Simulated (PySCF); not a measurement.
# How long does PBE0 take for C3H14OSi3?

C3H14OSi3 (SMILES CC(C)[SiH2][SiH2]O[SiH3]) has 21 atoms, and is taken here as neutral and with spin multiplicity 1. An NMR calculation at the PBE0/pcSseg-1 level (210 basis functions) needed 1.8 min in PySCF, on 1 thread of an Intel Xeon at 2.5 GHz. Every run below took under five minutes.

Neighbour distances include: Si–Si 2.34 Å, Si–O 1.66 to 1.67 Å, Si–C 1.90 Å, C–C 1.53 Å. NMR calculations, computed with PySCF 2.14.0 (with in-house routines). Settings: pcSseg-1 (210 functions); density fitting. Hardware for each run: 1 thread of an Intel Xeon at 2.5 GHz.

| Method | Mean C shielding (ppm) | Mean H shielding (ppm) | HOMO–LUMO gap (eV) | Wall time | Notes |
| --- | --- | --- | --- | --- | --- |
| KT3 | 161.1 | 28.44 | 5.34 | 2.5 min |  |
| PBE0 | 165.3 | 28.38 | 7.24 | 1.8 min | continuum solvent, cyclohexane |

No ratio is drawn from the two times, since the runs differ in settings.

Each time is the wall time of a single run on a host shared with other jobs, which makes it rough. Results belong to these settings; their convergence is not shown here.
